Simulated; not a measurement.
# What PBE0 and CCSD(T) cost for C4H7AlFN

C4H7AlFN (SMILES [F][AlH][N]1C=CCC1) has 14 atoms, and is taken here as neutral and with spin multiplicity 3, which need not be its ground state. A run at the CCSD(T)/def2-SVP level (137 basis functions) took 96 s, on 4 threads of an Arm Neoverse V1. Every run below took under five minutes.

Neighbour distances include: Al–F 1.71 Å, Al–N 2.04 Å, C–N 1.33 to 1.46 Å, C–C 1.40 to 1.55 Å. Single points, run with an electronic-structure code. Settings: unrestricted. Each run used 4 threads of an Arm Neoverse V1.
- MP2 (def2-TZVPP, 326 functions; 11 frozen orbitals): 16 s; energy −552.64742 hartree, correlation energy −1.12824 hartree
- CCSD(T) (def2-SVP, 137 functions; 11 frozen orbitals): 96 s; energy −552.07276 hartree, correlation energy −0.99952 hartree

No cost ratio is given, since the runs differ in settings. ⟨S²⟩ of the unrestricted determinant reaches 2.19, against 2.00 for a pure spin state.

Another geometry was used too. Neighbour distances include: Al–F 1.67 Å, Al–N 1.78 Å, C–N 1.40 to 1.49 Å, C–C 1.34 to 1.56 Å. Single point, computed with an electronic-structure code. Settings: def2-SVPD (203 functions); unrestricted. PBE0 took 11 s on 4 threads of an Arm Neoverse V1. Result: energy −552.86796 hartree.

The CCSD(T)/def2-SVP run was launched with `dft run input.yaml --threads 4 --pin off --max-ram 7830MiB --events-out events.jsonl --progress --plain --runs-dir runs`.

Each time is the wall time of a single run on a host shared with other jobs, which makes it rough. The times of the program are those of a development build of December 2026. Unless noted, its times include a search for a lower state from other starts. Results belong to these settings; their convergence is not shown here.
